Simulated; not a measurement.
# Timings for C4H3CoN2O3: PBE, PBE0 and more

C4H3CoN2O3 has 13 atoms, and is taken here with a charge of −1 and with spin multiplicity 2. A run at the PBE0-D4/def2-SVP level (172 basis functions) finished in 53 s, on 4 threads of an Arm Neoverse V1. Every run below took under a minute.

Neighbour distances include: Co–N 1.64 Å, Co–C 1.78 to 1.83 Å, N–O 1.16 Å, C–O 1.15 Å. Single points, computed with an electronic-structure code. Settings: unrestricted; no search from other starts. Hardware for each run: 4 threads of an Arm Neoverse V1.

| Method | Basis | Energy (hartree) | Wall time | Notes |
| --- | --- | --- | --- | --- |
| PBE-D4 | def2-SVP (172 functions) | −1870.93102 | 27 s | started from an earlier run |
| r²SCAN-D4 | def2-SVP (172 functions) | −1871.40050 | 29 s | started from an earlier run |
| PBE0-D4 | def2-SVP (172 functions) | −1870.83553 | 53 s |  |
| B2GP-PLYP | STO-3G (66 functions) | −1849.03287 | 41 s | 14 frozen orbitals; also forces |

No ratio to PBE-D4/def2-SVP is drawn for r²SCAN-D4/def2-SVP, PBE0-D4/def2-SVP or B2GP-PLYP/STO-3G, because of different settings or a start from an earlier run. The highest filled level lies above zero in at least one run, where the extra charge is then held only by the finite basis. ⟨S²⟩ of the unrestricted determinant reaches 3.99, against 0.75 for a pure spin state.

The PBE0-D4/def2-SVP run was launched with `dft run in.yaml --threads 4 --pin off --events-out ev --progress --plain --max-ram 4787MiB`.

Times are wall-clock times, each measured once on a shared host, where other jobs can slow it. The program was a development build of December 2026, and later builds may differ in speed. The results hold for the settings shown, and need not be converged.
